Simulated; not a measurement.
# The cost of calculations on Ga4Sb3As

The system is a crystal of composition Ga4Sb3As. A run at the HSE06 level (8 atoms, 2×4×2 k mesh) took 3.0 min, on 4 threads of an Arm Neoverse V2. Every run below took under five minutes.

Cell: 8 atoms, space group Pm, edges of 6.992, 4.246 and 7.347 Å, angles of 90°, 27.27 Å³ per atom. Single points with forces, stress and bands on a path, computed with an electronic-structure code. Settings: no spin polarisation. Hardware for each run: 4 threads of an Arm Neoverse V2.
- PBE (plane waves to 420 eV with PAW; 4×6×4 mesh): 31 s; no gap, pressure 2.0 GPa, largest force 0.043 eV/Å
- r²SCAN (plane waves to 500 eV with PAW; 4×6×4 mesh; also fields on a grid): 40 s; gap 0.07 eV, pressure 0.0 GPa, largest force 0.001 eV/Å
- HSE06 (plane waves to 420 eV with PAW; 2×4×2 mesh): 3.0 min; gap 0.22 eV, pressure 0.1 GPa, largest force 0.088 eV/Å

No ratio to PBE is drawn for r²SCAN or HSE06, since the runs differ in settings.

Starting cell: 8 atoms, space group Pm, edges of 7.078, 4.306 and 7.442 Å, angles of 90°, 28.35 Å³ per atom. Relaxation of cell and atoms, run with an electronic-structure code. Settings: plane waves to 500 eV with PAW; a 4×6×4 k mesh; no spin polarisation. r²SCAN took 2.5 min on 4 threads of an Arm Neoverse V2. Result: relaxed volume 27.27 Å³/atom, gap 0.07 eV.

The HSE06 run was launched with `dft run input.yaml --threads 4 --pin off --max-ram 6451MiB --backend cpu --events-out ev --progress --plain --runs-dir out`.

Times are wall-clock times, each measured once on a shared host, where other jobs can slow it. The program was a development build of December 2026, and later builds may differ in speed. Gaps are read on the k mesh, which can miss the band edges. Results belong to these settings; their convergence is not shown here.
